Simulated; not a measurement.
# CCuIO: results and run times by method

CCuIO has 4 atoms, and is taken here with a charge of +1 and with spin multiplicity 2. A run at the PBE0-D4/def2-TZVP level (157 basis functions) needed 13 s, on 4 threads of an AMD EPYC 7B13 (Zen 3), building on an earlier run. Every run below took under a minute.

Neighbour distances: Cu–I 2.39 Å, Cu–C 1.83 Å, C–O 1.13 Å. Single points, run with an electronic-structure code. Settings: def2-TZVP (157 functions); unrestricted; no search from other starts; core potential; started from an earlier run. Hardware for each run: 4 threads of an AMD EPYC 7B13 (Zen 3).

| Method | Energy (hartree) | Wall time |
| --- | --- | --- |
| PBE-D4 | −2050.99325 | 11 s |
| r²SCAN-D4 | −2051.41121 | 43 s |
| PBE0-D4 | −2051.00290 | 13 s |

No ratio to PBE-D4 is drawn for r²SCAN-D4 or PBE0-D4, because of a start from an earlier run.

The PBE0-D4 run was launched with `dft run in.yaml --threads 4 --pin off --events-out ev --progress --plain --max-ram 3916MiB`.

Times are wall-clock times, each measured once on a shared host, where other jobs can slow it. The program was a development build of December 2026, and later builds may differ in speed. The results hold for the settings shown, and need not be converged.
